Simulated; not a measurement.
# CF2Si2: results and run times by method

CF2Si2 (SMILES [C+]#[Si-]=[Si](F)F) has 5 atoms, and is taken here as neutral and with spin multiplicity 1. A run at the r²SCAN-D4/def2-SVP level (78 basis functions) needed 1.9 s, on 1 thread of an Intel Xeon 6975P-C (Granite Rapids).

Neighbour distances: Si–Si 2.22 Å, Si–F 1.61 to 1.62 Å, Si–C 1.70 Å. Single points, run with an electronic-structure code. Hardware for each run: 1 thread of an Intel Xeon 6975P-C (Granite Rapids).

| Method | Basis | Energy (hartree) | HOMO–LUMO gap (eV) | Wall time | Notes |
| --- | --- | --- | --- | --- | --- |
| r²SCAN-D4 | def2-SVP (78 functions) | −816.09562 | 1.64 | 1.9 s | no search from other starts |
| HF | STO-3G (33 functions) | −804.33998 | – | 0.34 s |  |

No cost ratio is given, since the runs differ in settings.

The r²SCAN-D4/def2-SVP run was launched with `dft run input.yaml --threads 1 --pin off --max-ram 2610MiB --events-out events.jsonl --progress --plain --runs-dir runs`.

Times are wall-clock times, each measured once on a shared host, where other jobs can slow it. The times of the program are those of a development build of December 2026. Unless noted, its times include a search for a lower state from other starts. The results hold for the settings shown, and need not be converged.
